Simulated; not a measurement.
# What PBE and r²SCAN cost for In20As20NH3

The system is a slab of composition In20As20NH3. A run at the r²SCAN level (44 atoms, 2×2×1 k mesh) took 2.4 min, on 4 threads of an AMD EPYC 9R45 (Zen 5). Every run below took under five minutes.

Cell: 44 atoms, edges of 8.567, 12.116 and 24.067 Å, angles of 90°. Single points with forces, computed with an electronic-structure code. Settings: a 2×2×1 k mesh; no spin polarisation. Each one ran with 4 threads of an AMD EPYC 9R45 (Zen 5).

| Method | Basis | Gap (eV) | Largest force (eV/Å) | Wall time |
| --- | --- | --- | --- | --- |
| PBE | PAW, 420 eV | 0.30 | 1.167 | 24 s |
| PBEsol | PAW, 420 eV | 0.26 | 1.200 | 23 s |
| r²SCAN | PAW, 500 eV | 0.53 | 1.233 | 2.4 min |

No ratio to PBE is drawn for r²SCAN, since the runs differ in settings. The forces show that the atoms are well away from equilibrium.

The r²SCAN run was launched with `dft run input.yaml --threads 4 --pin off --max-ram 8192MiB --backend cpu --events-out ev --progress --plain --runs-dir out`.

Times are wall-clock times, each measured once on a shared host, where other jobs can slow it. The times of the program are those of a development build of December 2026. Gaps lie between the cell's highest filled and lowest empty level on the k mesh. The results hold for the settings shown, and need not be converged.
